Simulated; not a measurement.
# Timings for C5H6OSi: r²SCAN, CCSD(T) and more

C5H6OSi (SMILES C#CC1=CC[SiH2]O1) has 13 atoms, and is taken here as neutral and with spin multiplicity 1. A run at the CCSD(T)/def2-SVP level (132 basis functions) needed 16 s, on 4 threads of an Arm Neoverse V2.

Neighbour distances include: Si–O 1.71 Å, Si–C 1.90 Å, C–O 1.38 Å, C–C 1.21 to 1.51 Å. Single points, run with an electronic-structure code. Each one ran with 4 threads of an Arm Neoverse V2.
- MP2 (def2-TZVPP, 312 functions; 11 frozen orbitals): 7.2 s; energy −557.82361 hartree, correlation energy −1.13011 hartree
- CCSD(T) (def2-SVP, 132 functions; 11 frozen orbitals): 16 s; energy −557.28850 hartree, correlation energy −1.00807 hartree

No cost ratio is given, since the runs differ in settings.

Another geometry was used too. Neighbour distances include: Si–O 1.65 Å, Si–C 1.91 Å, C–O 1.38 Å, C–C 1.20 to 1.50 Å. Single point, run with an electronic-structure code. Settings: def2-SVP (132 functions); no search from other starts. r²SCAN-D4 took 1.7 s on 4 threads of an Arm Neoverse V2. Result: energy −558.32179 hartree.

The CCSD(T)/def2-SVP run was launched with `dft run input.yaml --threads 4 --pin off --max-ram 7830MiB --events-out events.jsonl --progress --plain --runs-dir runs`.

Times are wall-clock times, each measured once on a host shared with other jobs, which makes it rough. The program was a development build of December 2026, and later builds may differ in speed. Unless noted, its times include a search for a lower state from other starts. Results belong to these settings; their convergence is not shown here.
